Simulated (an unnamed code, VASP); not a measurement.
# Cr2FeS4 at 3 levels of theory: results, times and hardware

The system is a crystal of composition Cr2FeS4.

Cell: 7 atoms, space group C2/m, edges of 3.184, 5.674 and 6.175 Å, angles of 114.1°, 104.9° and 90°, 13.96 Å³ per atom. Single points with forces, populations and fields on a grid, computed with the unnamed code. Settings: plane waves to 420 eV with PAW; an 8×6×8 k mesh; spin-polarised. Each one ran with 2 threads of an Intel Xeon at 2.5 GHz (Skylake/Cascade Lake).

| Method | Gap (eV) | Pressure (GPa) | Largest force (eV/Å) | Net moment (μB) | Wall time | Notes |
| --- | --- | --- | --- | --- | --- | --- |
| LDA | none | −12.4 | 0.317 | 0.72 | 17 min | also stress and Bader charges |
| PBE | none | – | 0.499 | 1.87 | 2.4 min | started from an earlier run; also DOS |

No cost ratio is given, since the runs differ in settings.

Another cell: 7 atoms, space group C2/m, edges of 3.372, 5.840 and 6.757 Å, angles of 115.5°, 75.6° and 90°, 16.49 Å³ per atom. Single point with forces and stress, computed with VASP 6.6.1. Settings: plane waves to 660 eV with PAW (Cr_pv, Fe, S); a 7×4×7 k mesh; no spin polarisation; r²SCAN with 1 MPI rank on an Intel Xeon. Result: no gap, pressure −16.8 GPa, largest force 1.097 eV/Å.

The forces show that the atoms are well away from equilibrium.

Each step of the r²SCAN run was launched with `mpirun -np 1 vasp_std > vasp.out`.

Times are wall-clock times, each measured once on a shared host, where other jobs can slow it. The unnamed code was a development build of December 2026, and later builds may differ in speed. With spin, its times can include a search for a lower state. Some runs may not have reached the lowest state. Results belong to these settings; their convergence is not shown here.
